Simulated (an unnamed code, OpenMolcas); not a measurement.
# CH3NS at 18 levels of theory: results, times and hardware

CH3NS (SMILES N=CS) has 6 atoms, and is taken here as neutral and with spin multiplicity 1. A run at the CCSD(T)/def2-QZVPP level (274 basis functions) took 2.1 min in the unnamed code, on 4 threads of an Arm Neoverse N1.

Neighbour distances include: C–S 1.75 Å, C–N 1.26 Å, S–H 1.34 Å, N–H 1.02 Å. Single points, computed with the unnamed code.

| Method | Basis | Energy (hartree) | Correlation energy (hartree) | HOMO–LUMO gap (eV) | Dipole (D) | Wall time | Hardware | Notes |
| --- | --- | --- | --- | --- | --- | --- | --- | --- |
| BLYP-D4 | def2-TZVPP (146 functions) | −492.85994 | – | 4.74 | – | 1.1 s | 4 threads, Arm Neoverse N1 |  |
| revPBE-D4 | def2-TZVPP (146 functions) | −492.79967 | – | 4.81 | – | 1.2 s | 4 threads, Arm Neoverse N1 |  |
| B97M-V | def2-TZVPP (146 functions) | −492.77142 | – | 5.37 | – | 4.5 s | 4 threads, Arm Neoverse N1 |  |
| r²SCAN-D4 | def2-TZVPP (146 functions) | −492.80066 | – | 5.21 | 2.87 | 2.9 s | 4 threads, Arm Neoverse N1 | also forces |
| CAM-B3LYP-D4 | def2-TZVPP (146 functions) | −492.84761 | – | 9.45 | – | 1.6 s | 4 threads, Arm Neoverse N1 |  |
| HSE06-D4 | def2-TZVPP (146 functions) | −492.62096 | – | 6.19 | – | 1.7 s | 4 threads, Arm Neoverse N1 |  |
| PBE0-D4 | def2-TZVPP (146 functions) | −492.63351 | – | 6.98 | – | 1.5 s | 4 threads, Arm Neoverse N1 |  |
| B2PLYP | def2-TZVPP (146 functions) | −492.67700 | – | – | – | 2.4 s | 4 threads, Arm Neoverse N1 | 7 frozen orbitals |
| MP2 | def2-QZVPP (274 functions) | −492.21731 | −0.58126 | – | – | 4.2 s | 2 threads, Intel Xeon 6975P-C (Granite Rapids) | 7 frozen orbitals |
| RPA@PBE | def2-TZVPP (146 functions) | −492.47105 | −0.88736 | – | – | 2.3 s | 4 threads, Arm Neoverse N1 | 7 frozen orbitals |
| CCSD(T) | def2-TZVPP (146 functions) | −492.21612 | −0.59598 | – | – | 11 s | 4 threads, Arm Neoverse N1 | 7 frozen orbitals |
| CCSD(T) | def2-QZVPP (274 functions) | −492.26902 | −0.63297 | – | – | 2.1 min | 4 threads, Arm Neoverse N1 | 7 frozen orbitals |

At the same numerical settings on the same kind of machine, B2PLYP/def2-TZVPP took about 2.1 times as long as BLYP-D4/def2-TZVPP, RPA@PBE/def2-TZVPP about 2.1 times and CCSD(T)/def2-TZVPP about 10 times. No ratio to BLYP-D4/def2-TZVPP is drawn for r²SCAN-D4/def2-TZVPP, MP2/def2-QZVPP or CCSD(T)/def2-QZVPP, since the runs differ in hardware or settings. MP2/def2-QZVPP gives 92 % of the correlation energy of CCSD(T)/def2-QZVPP.

Another geometry was used too. Neighbour distances include: C–S 1.75 Å, C–N 1.25 Å, S–H 1.34 Å, N–H 1.01 Å. Single points, run with OpenMolcas 26.06. Each run used 1 thread of an Arm Neoverse N1.

| Method | Basis | Energy (hartree) | Correlation energy (hartree) | HOMO–LUMO gap (eV) | Dipole (D) | Notes |
| --- | --- | --- | --- | --- | --- | --- |
| PBE | def2-TZVP (117 functions) | −492.59419 | – | 4.79 | 2.70 | also forces |
| r²SCAN | 3-21G (37 functions) | −490.19866 | – | 5.28 | 3.34 | also forces |
| HF | def2-SVP (61 functions) | −491.36720 | – | 13.82 | 3.23 | also forces |
| PBE0 | def2-SVP (61 functions) | −492.37988 | – | 7.15 | 2.88 | also forces |
| MP2 | def2-SVPD (91 functions) | −491.83385 | −0.45238 | – | – | 7 frozen orbitals |
| CCSD | 6-31+G* (64 functions) | −491.98375 | −0.43928 | – | – | 7 frozen orbitals |

Neighbour distances at the start include: C–S 1.79 Å, C–N 1.27 Å, S–H 1.36 Å, N–H 1.04 Å. Geometry optimisations, run with the unnamed code.

| Method | Basis | Energy (hartree) | Dipole (D) | Wall time | Hardware |
| --- | --- | --- | --- | --- | --- |
| PBE-D4 | def2-SVP (61 functions) | −492.35148 | 1.80 | 6.2 s | 2 threads, Intel Xeon Platinum 8259CL (Cascade Lake) |
| r²SCAN-D4 | def2-TZVPP (146 functions) | −492.80262 | 1.90 | 6.4 s | 4 threads, Intel Xeon 6975P-C (Granite Rapids) |
| B3LYP-D4 | def2-TZVPP (146 functions) | −492.91034 | 1.89 | 5.5 s | 4 threads, Intel Xeon 6975P-C (Granite Rapids) |

No ratio to PBE-D4/def2-SVP is drawn for r²SCAN-D4/def2-TZVPP or B3LYP-D4/def2-TZVPP, since the runs differ in hardware and settings.

The CCSD(T)/def2-QZVPP run was launched with `dft run in.yaml --threads 4 --pin off --events-out ev --progress --plain --max-ram 10444MiB`.

Times are wall-clock times, each measured once on a shared host, where other jobs can slow it. The unnamed code was a development build of December 2026, and later builds may differ in speed. Unless noted, its times include a search for a lower state from other starts. The results hold for the settings shown, and need not be converged.
